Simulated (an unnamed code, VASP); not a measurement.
Mg16Se15S: results and run times by method

The system is a periodic cell of composition Mg16Se15S. A run at the HSE06 level (64 atoms, 1×1×1 k mesh) needed 10 min in VASP, with 4 MPI ranks on an Intel Xeon Platinum 8375C (Ice Lake).

Cell: 64 atoms, space group Cmmm, edges of 10.867 Å, angles of 90°, 20.05 Å³ per atom. Single points with forces and stress, run with VASP 6.6.1. Settings: plane waves to 520 eV with PAW (Mg, S, Se); no spin polarisation.

Method  k mesh         Gap (eV)  Pressure (GPa)  Largest force (eV/Å)  Wall time  Hardware                                           Notes
PBEsol  1×1×1 shifted  2.51      −0.1            0.017                 36 min     1 MPI rank, Intel Xeon (Emerald Rapids)            symmetry off
HSE06   1×1×1          2.67      0.6             0.025                 10 min     4 MPI ranks, Intel Xeon Platinum 8375C (Ice Lake)  PRECFOCK = Fast

No cost ratio is given, since the runs differ in hardware and settings. The time of HSE06 includes a first step with PBE, which took 2.3 min.

The cell is the same as above. Single point with forces, populations and analysis of states, computed with the unnamed code. Settings: plane waves to 420 eV with PAW; a 1×1×1 k mesh; no spin polarisation. HSE06 result: gap 2.70 eV, largest force 0.024 eV/Å.

Each step of the HSE06 (VASP) run was launched with:
    mpirun -np 4 vasp_gam > vasp.out

Each time is the wall time of a single run on a host shared with other jobs, which makes it rough. Gaps are read on the k mesh, which can miss the band edges. Results belong to these settings; their convergence is not shown here.
